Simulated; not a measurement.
# How long does CAM-B3LYP take for C3H9FSi?

C3H9FSi (SMILES CC[SiH](C)F) has 14 atoms, and is taken here as neutral and with spin multiplicity 3, which need not be its ground state. A run at the CAM-B3LYP-D3(BJ)/def2-mTZVP level (125 basis functions) took 2.3 s, on 4 threads of an AMD EPYC 9R45 (Zen 5). Every run below took under a minute.

Neighbour distances include: Si–F 1.61 Å, Si–C 1.86 Å, C–C 1.53 Å, Si–H 1.49 Å. Single points, computed with an electronic-structure code. Settings: unrestricted. Hardware for each run: 4 threads of an AMD EPYC 9R45 (Zen 5).

| Method | Basis | Energy (hartree) | Wall time |
| --- | --- | --- | --- |
| BLYP-D3(BJ)-ATM | aug-pcseg-2 (441 functions) | −508.95768 | 22 s |
| PBE | def2-TZVPD (275 functions) | −508.58274 | 7.5 s |

No cost ratio is given, since the runs differ in settings.

Another geometry was used too. Neighbour distances include: Si–F 1.42 Å, Si–C 1.87 to 1.88 Å, C–C 1.67 Å, Si–H 1.57 Å. The geometry need not be a minimum. Single point, computed with an electronic-structure code. Settings: def2-mTZVP (125 functions); unrestricted. CAM-B3LYP-D3(BJ) took 2.3 s on 4 threads of an AMD EPYC 9R45 (Zen 5). Result: energy −508.75205 hartree.

The CAM-B3LYP-D3(BJ)/def2-mTZVP run was launched with `dft run in.yaml --threads 4 --pin off --events-out ev --progress --plain --max-ram 10444MiB`.

Each time is the wall time of a single run on a host shared with other jobs, which makes it rough. The program was a development build of December 2026, and later builds may differ in speed. Unless noted, its times include a search for a lower state from other starts. The results hold for the settings shown, and need not be converged.
